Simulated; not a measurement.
The cost of calculations on CBLiMg

CBLiMg (SMILES [Li-]1[B]2[Mg][C+]12) has 4 atoms, and is taken here as neutral and with spin multiplicity 1. A run at the CCSD(T)/def2-TZVPP level (113 basis functions) took 22 s, on 1 thread of an Intel Xeon at 2.5 GHz (Skylake/Cascade Lake). Every run below took under a minute.

Neighbour distances include: Mg–C 2.03 Å, Mg–B 2.18 Å, B–C 1.38 Å, Li–C 1.92 Å. Single points, computed with an electronic-structure code. Each one ran with 1 thread of an Intel Xeon at 2.5 GHz (Skylake/Cascade Lake).

Method   Basis                       Energy (hartree)  Correlation energy (hartree)  HOMO–LUMO gap (eV)  Dipole (D)  Wall time  Notes
PBE0     def2-TZVPD (126 functions)  −270.22544        –                             2.34                2.45        10 s       also forces
CCSD(T)  def2-TZVPP (113 functions)  −270.01851        −0.55196                      –                   –           22 s       3 frozen orbitals

No cost ratio is given, since the runs differ in settings.

The CCSD(T)/def2-TZVPP run was launched with:
    dft run input.yaml --threads 1 --pin off --max-ram 2610MiB --events-out events.jsonl --progress --plain --runs-dir runs

Times are wall-clock times, each measured once on a host shared with other jobs, which makes it rough. The times of the program are those of a development build of December 2026. Unless noted, its times include a search for a lower state from other starts. The results hold for the settings shown, and need not be converged.
